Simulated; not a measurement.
# C2H5F2NSi at 3 levels of theory: results, times and hardware

C2H5F2NSi (SMILES C=C[Si](N)(F)F) has 11 atoms, and is taken here as neutral and with spin multiplicity 1. A run at the CCSD(T)/def2-SVP level (113 basis functions) took 16 s, on 2 threads of an AMD EPYC 7R43 (Zen 3).

Neighbour distances include: Si–F 1.62 to 1.63 Å, Si–N 1.70 Å, Si–C 1.85 Å, C–C 1.34 Å. Single points, computed with an electronic-structure code. Each one ran with 2 threads of an AMD EPYC 7R43 (Zen 3).
- MP2 (def2-TZVPP, 267 functions; 10 frozen orbitals): 8.1 s; energy −622.38393 hartree, correlation energy −1.14694 hartree
- CCSD(T) (def2-SVP, 113 functions; 10 frozen orbitals): 16 s; energy −621.66546 hartree, correlation energy −0.95593 hartree

No cost ratio is given, since the runs differ in settings.

Another geometry was used too. Neighbour distances include: Si–F 1.60 Å, Si–N 1.71 Å, Si–C 1.88 Å, C–C 1.33 Å. Single point, run with an electronic-structure code. Settings: def2-SVP (113 functions); no search from other starts. r²SCAN-D4 took 2.1 s on 2 threads of an AMD EPYC 7R43 (Zen 3). Result: energy −622.75319 hartree.

The CCSD(T)/def2-SVP run was launched with `dft run input.yaml --threads 2 --pin off --max-ram 4350MiB --events-out events.jsonl --progress --plain --runs-dir runs`.

Each time is the wall time of a single run on a host shared with other jobs, which makes it rough. The times of the program are those of a development build of December 2026. Unless noted, its times include a search for a lower state from other starts. The results hold for the settings shown, and need not be converged.
